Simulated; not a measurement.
# The cost of calculations on CHOPS2

CHOPS2 has 6 atoms, and is taken here as neutral and with spin multiplicity 1. A run at the B2PLYP/def2-TZVPD level (221 basis functions) needed 42 s, on 1 thread of an Intel Xeon at 2.5 GHz (Skylake/Cascade Lake). Every run below took under a minute.

Neighbour distances include: S–S 1.93 Å, S–O 1.45 Å, C–S 2.15 Å, C–P 1.58 Å. Single points, computed with an electronic-structure code. Settings: def2-TZVPD (221 functions). Each one ran with 1 thread of an Intel Xeon at 2.5 GHz (Skylake/Cascade Lake).
- SVWN5: 12 s; energy −1246.81553 hartree
- B3LYP: 24 s; energy −1251.69262 hartree
- BHLYP-D3(BJ)-ATM: 30 s; energy −1251.56166 hartree
- B2PLYP (17 frozen orbitals): 42 s; energy −1251.19378 hartree

On like hardware and at like settings, B2PLYP took about 1.7 times as long as B3LYP.

The B2PLYP run was launched with `dft run in.yaml --threads 1 --pin off --max-ram 2610MiB --events-out events.jsonl --progress --plain --runs-dir runs`.

Times are wall-clock times, each measured once on a host shared with other jobs, which makes it rough. The times of the program are those of a development build of December 2026. Unless noted, its times include a search for a lower state from other starts. Results belong to these settings; their convergence is not shown here.
